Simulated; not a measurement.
# AlSi3H2: results and run times by method

AlSi3H2 has 6 atoms, and is taken here as neutral and with spin multiplicity 2. A run at the r²SCAN-D4/def2-SVP level (82 basis functions) needed 5.4 s, on 1 thread of an Intel Xeon 6975P-C (Granite Rapids). Every run below took under ten seconds.

Neighbour distances: Si–Si 2.27 Å, Al–Si 2.37 to 2.48 Å, Si–H 1.54 Å, Al–H 1.80 Å. Single points, computed with an electronic-structure code. Settings: unrestricted. Each run used 1 thread of an Intel Xeon 6975P-C (Granite Rapids).
- r²SCAN-D4 (def2-SVP, 82 functions; no search from other starts): 5.4 s; energy −1111.48440 hartree
- HF (STO-3G, 38 functions): 1.2 s; energy −1096.68726 hartree

No ratio is drawn from the two times, since the runs differ in settings.

The r²SCAN-D4/def2-SVP run was launched with `dft run input.yaml --threads 1 --pin off --max-ram 2610MiB --events-out events.jsonl --progress --plain --runs-dir runs`.

Times are wall-clock times, each measured once on a host shared with other jobs, which makes it rough. The program was a development build of December 2026, and later builds may differ in speed. Unless noted, its times include a search for a lower state from other starts. The results hold for the settings shown, and need not be converged.
